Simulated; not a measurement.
# C6H6: results and run times by method

C6H6 has 12 atoms, and is taken here with a charge of +1 and with spin multiplicity 2. A run at the PBE0-D4/def2-SVP level (114 basis functions) took 8.1 s, on 4 threads of an Intel Xeon at 2.5 GHz (Skylake/Cascade Lake). Every run below took under five minutes.

Neighbour distances: C–C 1.22 to 1.64 Å, C–H 1.07 to 1.09 Å. Single points, computed with an electronic-structure code. Settings: unrestricted. Each run used 4 threads of an Intel Xeon at 2.5 GHz (Skylake/Cascade Lake).

| Method | Basis | Energy (hartree) | Wall time | Notes |
| --- | --- | --- | --- | --- |
| LDA | def2-TZVPP | −229.67012 | 36 s |  |
| PBE-D4 | def2-TZVPP | −231.54948 | 58 s |  |
| r²SCAN-D4 | def2-TZVPP | −231.70867 | 92 s |  |
| B3LYP-D4 | def2-TZVPP | −231.86814 | 80 s |  |
| PBE0-D4 | def2-SVP (114 functions) | −231.30321 | 8.1 s |  |
| ωB97M-V | def2-TZVPP | −231.72903 | 79 s |  |
| B2PLYP | def2-TZVPP | −231.63215 | 48 s | 6 frozen orbitals |

No ratio to PBE-D4/def2-TZVPP is drawn for the higher levels, because of different settings or searches for a lower state.

The PBE0-D4/def2-SVP run was launched with `dft run input.yaml --threads 4 --pin off --max-ram 10240MiB --backend cpu --events-out ev --progress --plain --runs-dir out`.

Each time is the wall time of a single run on a host shared with other jobs, which makes it rough. The times of the program are those of a development build of December 2026. Unless noted, its times include a search for a lower state from other starts. The results hold for the settings shown, and need not be converged.
